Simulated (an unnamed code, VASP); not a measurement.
# The cost of calculations on Cd16S16F

The system is a supercell of composition Cd16S16F. A run at the HSE06 level (33 atoms, 1×1×1 shifted k mesh) needed 7.1 min in the unnamed code, on 8 threads of an Arm Neoverse V1.

Cell: 33 atoms, edges of 8.328, 8.328 and 13.535 Å, angles of 90°, 90° and 120°, 24.63 Å³ per atom. Single points with forces, run with the unnamed code. Settings: spin-polarised; total moment held. Each one ran with 8 threads of an Arm Neoverse V1.
- LDA (plane waves to 420 eV with PAW (an earlier set); 1×1×1 shifted mesh): 22 s; gap 0.39 eV, largest force 0.174 eV/Å, net moment 1.00 μB
- PBE (plane waves to 420 eV with PAW (an earlier set); 2×2×2 shifted mesh): 83 s; gap 0.14 eV, largest force 0.206 eV/Å, net moment 1.00 μB
- r²SCAN (plane waves to 500 eV with PAW (an earlier set); 1×1×1 shifted mesh): 41 s; gap 0.82 eV, largest force 0.177 eV/Å, net moment 1.00 μB
- HSE06 (plane waves to 420 eV with PAW (an earlier set); 1×1×1 shifted mesh): 7.1 min; gap 1.64 eV, largest force 0.337 eV/Å, net moment 1.00 μB

No ratio to PBE is drawn for r²SCAN or HSE06, since the runs differ in settings. From LDA to HSE06 the gap goes from 0.39 to 1.64 eV. At one k point in this cell, the results of HSE06 may be off.

Cell: 33 atoms, edges of 8.328, 8.328 and 13.535 Å, angles of 90°, 90° and 120°, 24.63 Å³ per atom. Its atoms' positions may differ from those above. Single points with forces, stress and populations, computed with VASP 6.6.1. Settings: plane waves to 520 eV with PAW (Cd, F, S); a 1×1×1 k mesh; spin-polarised; total moment held.
- PBE (also fields on a grid): pressure 3.4 GPa, largest force 0.052 eV/Å, net moment 1.00 μB
- PBE0 (PRECFOCK = Fast): pressure 1.8 GPa, largest force 0.203 eV/Å, net moment 1.00 μB

The HSE06 run was launched with `dft run input.yaml --threads 8 --pin off --max-ram 19783MiB --backend cpu --events-out ev --progress --plain --runs-dir out`.

Times are wall-clock times, each measured once on a host shared with other jobs, which makes it rough. The unnamed code was a development build of December 2026, and later builds may differ in speed. With spin, its times can include a search for a lower state. Gaps lie between the cell's highest filled and lowest empty level on the k mesh. The 1×1×1 mesh is coarse, and a denser one would cost more. The results hold for the settings shown, and need not be converged.
